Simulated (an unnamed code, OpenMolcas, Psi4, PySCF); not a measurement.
The cost of calculations on C2H6AlCl

C2H6AlCl (SMILES [CH3][Al]([CH3])[Cl]) has 10 atoms, and is taken here as neutral and with spin multiplicity 1. A run at the CCSD(T)/cc-pVDZ level (94 basis functions) needed 29 s in the unnamed code, on 1 thread of an Arm Neoverse V1.

Neighbour distances: Al–Cl 2.11 Å, Al–C 1.94 Å, C–H 1.09 to 1.10 Å. Single points, computed with the unnamed code. Settings: cc-pVDZ (94 functions). Each run used 1 thread of an Arm Neoverse V1.

Method   Energy (hartree)  Correlation energy (hartree)  HOMO–LUMO gap (eV)  Wall time  Notes
BLYP     −782.46982        –                             5.10                9.6 s
PBE      −782.08686        –                             5.12                9.6 s
r²SCAN   −782.43127        –                             5.77                20 s
HF       −780.74260        –                             13.09               4.5 s
B3LYP    −782.57692        –                             6.76                12 s
HSE06    −782.15489        –                             6.43                13 s
PBE0     −782.17379        –                             7.20                13 s
B2PLYP   −782.17246        –                             –                   17 s       12 frozen orbitals
MP2      −781.23227        −0.48968                      –                   5.4 s      12 frozen orbitals
RPA@PBE  −781.54329        −0.82747                      –                   17 s       12 frozen orbitals
CCSD(T)  −781.29747        −0.55487                      –                   29 s       12 frozen orbitals

With matching settings and hardware, B2PLYP took about 1.8 times as long as PBE, MP2 about 0.56 times and RPA@PBE about 1.7 times. A ratio under one can come from fewer iterations or a quieter host. No ratio to PBE is drawn for CCSD(T), since the runs differ in settings. MP2 gives 88 % of the correlation energy of CCSD(T).

The geometry is the same as above. Single points, computed with Psi4 1.11.

Method      Basis                    Energy (hartree)  Correlation energy (hartree)  HOMO–LUMO gap (eV)  Dipole (D)  Hardware                                                Notes
PBE-D3(BJ)  def2-SVP (94 functions)  −781.81619        –                             5.20                1.92        1 thread, Intel Xeon at 2.5 GHz (Skylake/Cascade Lake)  density fitting
HF          def2-SVP (94 functions)  −780.46143        –                             13.28               2.12        1 thread, AMD EPYC 9R45 (Zen 5)                         density fitting
B3LYP       cc-pVDZ (94 functions)   −782.57692        –                             6.76                2.12        1 thread, Intel Xeon 6975P-C (Granite Rapids)
DSD-PBEP86  cc-pVDZ (94 functions)   −781.73473        –                             –                   –           1 thread, Intel Xeon 6975P-C (Granite Rapids)           12 frozen orbitals; density fitting for correlation
MP3         cc-pVDZ (94 functions)   −781.27966        −0.53706                      –                   –           1 thread, Intel Xeon 6975P-C (Granite Rapids)           12 frozen orbitals

No ratio to PBE-D3(BJ)/def2-SVP is drawn for B3LYP/cc-pVDZ, DSD-PBEP86/cc-pVDZ or MP3/cc-pVDZ, since the runs differ in hardware and settings.

The geometry is the same as above. Single points, computed with PySCF 2.14.0. Settings: cc-pVDZ (94 functions). Each one ran with 1 thread of an Intel Xeon at 2.7 GHz.

Method   Energy (hartree)  Correlation energy (hartree)  HOMO–LUMO gap (eV)  Dipole (D)  Notes
PBE      −782.08686        –                             5.12                2.10
r²SCAN   −782.43126        –                             5.77                2.18
PBE0     −782.17379        –                             7.20                2.20
B2PLYP   −782.17246        –                             –                   –           12 frozen orbitals
CCSD(T)  −781.29747        −0.55487                      –                   –           12 frozen orbitals

The geometry is the same as above. Single points, computed with OpenMolcas 26.06. Settings: cc-pVDZ (94 functions). Hardware for each run: 1 thread of an Intel Xeon 6975P-C (Granite Rapids).

Method   Energy (hartree)  Correlation energy (hartree)  HOMO–LUMO gap (eV)  Dipole (D)  Notes
PBE      −782.08686        –                             5.12                2.10        also forces
r²SCAN   −782.43124        –                             5.77                2.18        also forces
HF       −780.74260        –                             13.09               2.29        also forces
PBE0     −782.17379        –                             7.20                2.20        also forces
B2PLYP   −782.17246        –                             –                   –           12 frozen orbitals
MP2      −781.23227        −0.48968                      –                   –           12 frozen orbitals
CCSD(T)  −781.29747        −0.55487                      –                   –           12 frozen orbitals

MP2 gives 88 % of the correlation energy of CCSD(T).

The CCSD(T)/cc-pVDZ (unnamed code) run was launched with:
    dft run in.yaml --threads 1 --pin off --max-ram 3480MiB --events-out events.jsonl --progress --plain --runs-dir runs

Times are wall-clock times, each measured once on a shared host, where other jobs can slow it. The times of the unnamed code are those of a development build of December 2026. Unless noted, its times include a search for a lower state from other starts. Results belong to these settings; their convergence is not shown here.
